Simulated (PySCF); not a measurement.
# The cost of calculations on HfH2OI4

HfH2OI4 has 8 atoms, and is taken here as neutral and with spin multiplicity 1. A run at the MP2/def2-QZVPP level (526 basis functions) finished in 97 s in PySCF, on 2 threads of an AMD EPYC 7R43 (Zen 3).

Neighbour distances: Hf–I 2.69 to 2.75 Å, Hf–O 2.34 Å, O–H 0.97 Å. Single points, run with PySCF 2.14.0. Settings: density fitting; core potential. Each one ran with 2 threads of an AMD EPYC 7R43 (Zen 3).
- SVWN5 (def2-TZVPP, 315 functions): 98 s; energy −1313.36094 hartree, HOMO–LUMO gap 3.09 eV, dipole 3.64 D
- ωB97M-V (def2-TZVPP, 315 functions): 3.5 min; energy −1315.45896 hartree, HOMO–LUMO gap 8.75 eV, dipole 4.07 D
- PBE-QIDH (def2-TZVPP, 315 functions; 17 frozen orbitals): 59 s; energy −1314.90615 hartree
- MP2 (def2-TZVPP, 315 functions; 17 frozen orbitals): 31 s; energy −1313.08825 hartree, correlation energy −2.58127 hartree
- MP2 (def2-QZVPP, 526 functions; 17 frozen orbitals): 97 s; energy −1313.84784 hartree, correlation energy −3.33245 hartree

On like hardware and at like settings, ωB97M-V/def2-TZVPP took about 2.2 times as long as SVWN5/def2-TZVPP, PBE-QIDH/def2-TZVPP about 0.61 times and MP2/def2-TZVPP about 0.32 times. A ratio under one can come from fewer iterations or a quieter host. No ratio to SVWN5/def2-TZVPP is drawn for MP2/def2-QZVPP, since the runs differ in settings.

The MP2/def2-QZVPP run was launched with `python input.py`.

Each time is the wall time of a single run on a host shared with other jobs, which makes it rough. The results hold for the settings shown, and need not be converged.
